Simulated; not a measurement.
# Timings for C12H24Br3MnO3: PBE, PBE0 and more

C12H24Br3MnO3 has 43 atoms, and is taken here with a charge of −1 and with spin multiplicity 6, which need not be its ground state. A run at the PBE0-D4/def2-TZVP level (798 basis functions) finished in 8.0 s, on one NVIDIA H100 GPU and 2 threads of an AMD EPYC 7R13 (Zen 3).

Neighbour distances include: Mn–Br 2.38 to 2.49 Å, Mn–O 2.08 to 2.34 Å, C–O 1.44 to 1.47 Å, C–C 1.52 to 1.53 Å. Single points, run with an electronic-structure code. Settings: def2-TZVP (798 functions); unrestricted; no search from other starts; density fitting. Hardware for each run: one NVIDIA H100 GPU and 2 threads of an AMD EPYC 7R13 (Zen 3).
- PBE-D4 (started from an earlier run): 7.5 s; energy −9569.14294 hartree
- revPBE-D4 (started from an earlier run): 7.0 s; energy −9570.52168 hartree
- r²SCAN-D4 (started from an earlier run): 9.0 s; energy −9570.96082 hartree
- HF (started from an earlier run): 6.5 s; energy −9560.55221 hartree
- PBE0-D4: 8.0 s; energy −9569.52392 hartree

No ratio to PBE-D4 is drawn for r²SCAN-D4 or PBE0-D4, because of different settings or a start from an earlier run. The highest filled level lies above zero in at least one run, where the extra charge is then held only by the finite basis.

The PBE0-D4 run was launched with `dft run in.yaml --threads 2 --pin off --events-out ev --progress --plain --max-ram 22528MiB --backend cuda --devices 0, --max-vram 18GiB`.

Each time is the wall time of a single run on a host shared with other jobs, which makes it rough. Other jobs may have used the GPU too. The times of the program are those of a development build of December 2026. The results hold for the settings shown, and need not be converged.
